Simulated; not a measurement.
# How long does CCSD(T) take for ZrH2O3?

ZrH2O3 has 6 atoms, and is taken here as neutral and with spin multiplicity 1. A run at the CCSD(T)/def2-TZVPP level (177 basis functions) finished in 62 s, on 4 threads of an Arm Neoverse V1, building on an earlier run. Every run below took under five minutes.

Neighbour distances: Zr–O 1.77 to 1.98 Å, O–H 0.97 Å. Single points, run with an electronic-structure code. Settings: no search from other starts; core potential; started from an earlier run. Hardware for each run: 4 threads of an Arm Neoverse V1.

| Method | Basis | Energy (hartree) | Correlation energy (hartree) | HOMO–LUMO gap (eV) | Wall time | Notes |
| --- | --- | --- | --- | --- | --- | --- |
| PBE-D4 | def2-TZVP (145 functions) | −273.98877 | – | 3.41 | 1.1 s |  |
| B97M-V | def2-TZVP (145 functions) | −274.13245 | – | 3.89 | 4.6 s |  |
| r²SCAN-D4 | def2-TZVP (145 functions) | −274.11513 | – | 4.10 | 2.2 s |  |
| PBE0-D4 | def2-TZVP (145 functions) | −273.94184 | – | 5.69 | 1.2 s |  |
| r²SCANh-D4 | def2-TZVP (145 functions) | −274.07954 | – | 4.93 | 2.5 s |  |
| ωB97M-V | def2-TZVP (145 functions) | −274.04448 | – | 9.33 | 5.5 s |  |
| PBE-QIDH | def2-TZVP (145 functions) | −273.83489 | – | – | 2.5 s | 3 frozen orbitals |
| MP2 | def2-TZVP (145 functions) | −273.57648 | −1.04853 | – | 1.0 s | 3 frozen orbitals |
| RPA@PBE | def2-TZVP (145 functions) | −273.98368 | −1.52566 | – | 2.4 s | 3 frozen orbitals |
| CCSD(T) | def2-TZVPP (177 functions) | −273.65629 | −1.11862 | – | 62 s | 3 frozen orbitals |

No ratio to PBE-D4/def2-TZVP is drawn for the higher levels, because of different settings or a start from an earlier run.

The CCSD(T)/def2-TZVPP run was launched with `dft run in.yaml --threads 4 --pin off --events-out ev --progress --plain --max-ram 3916MiB`.

Times are wall-clock times, each measured once on a shared host, where other jobs can slow it. The program was a development build of December 2026, and later builds may differ in speed. The results hold for the settings shown, and need not be converged.
